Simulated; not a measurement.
# The cost of calculations on Ga2H4F2

Ga2H4F2 has 8 atoms, and is taken here as neutral and with spin multiplicity 1. A run at the r²SCAN-D4/def2-SVP level (112 basis functions) needed 1.9 s, on 2 threads of an Arm Neoverse V2.

Neighbour distances: Ga–Ga 2.79 Å, Ga–F 1.75 to 1.79 Å, Ga–H 1.55 Å. No bond of normal length joins Ga2H2F2, H and H, which come within 0.83 Å. Single points, run with an electronic-structure code. Each one ran with 2 threads of an Arm Neoverse V2.
- r²SCAN-D4 (def2-SVP, 112 functions; no search from other starts): 1.9 s; energy −4051.07627 hartree, HOMO–LUMO gap 3.75 eV
- HF (STO-3G, 50 functions): 0.62 s; energy −4000.04504 hartree

No ratio is drawn from the two times, since the runs differ in settings.

The r²SCAN-D4/def2-SVP run was launched with `dft run input.yaml --threads 2 --pin off --max-ram 5220MiB --events-out events.jsonl --progress --plain --runs-dir runs`.

Times are wall-clock times, each measured once on a host shared with other jobs, which makes it rough. The program was a development build of December 2026, and later builds may differ in speed. Unless noted, its times include a search for a lower state from other starts. The results hold for the settings shown, and need not be converged.
